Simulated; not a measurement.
# C6H4N2O: results and run times by method

C6H4N2O (SMILES N#CC1=CN=CC1=CO) has 13 atoms, and is taken here as neutral and with spin multiplicity 1. A run at the CCSD(T)/def2-SVP level (146 basis functions) took 2.7 min, on 2 threads of an Intel Xeon at 2.5 GHz (Skylake/Cascade Lake). Every run below took under five minutes.

Neighbour distances include: C–O 1.32 Å, C–N 1.16 to 1.38 Å, C–C 1.36 to 1.46 Å, O–H 0.96 Å. Single points, computed with an electronic-structure code. Each run used 2 threads of an Intel Xeon at 2.5 GHz (Skylake/Cascade Lake).
- MP2 (def2-TZVPP, 335 functions; 9 frozen orbitals): 73 s; energy −414.93358 hartree, correlation energy −1.53831 hartree
- CCSD(T) (def2-SVP, 146 functions; 9 frozen orbitals): 2.7 min; energy −414.26652 hartree, correlation energy −1.34666 hartree

No ratio is drawn from the two times, since the runs differ in settings.

Another geometry was used too. Neighbour distances include: C–O 1.33 Å, C–N 1.15 to 1.38 Å, C–C 1.35 to 1.46 Å, O–H 0.96 Å. Single point, run with an electronic-structure code. Settings: def2-SVP (146 functions); no search from other starts. r²SCAN-D4 took 8.1 s on 2 threads of an Intel Xeon at 2.5 GHz (Skylake/Cascade Lake). Result: energy −415.17157 hartree, HOMO–LUMO gap 2.78 eV.

The CCSD(T)/def2-SVP run was launched with `dft run input.yaml --threads 2 --pin off --max-ram 5220MiB --events-out events.jsonl --progress --plain --runs-dir runs`.

Each time is the wall time of a single run on a shared host, where other jobs can slow it. The program was a development build of December 2026, and later builds may differ in speed. Unless noted, its times include a search for a lower state from other starts. Results belong to these settings; their convergence is not shown here.
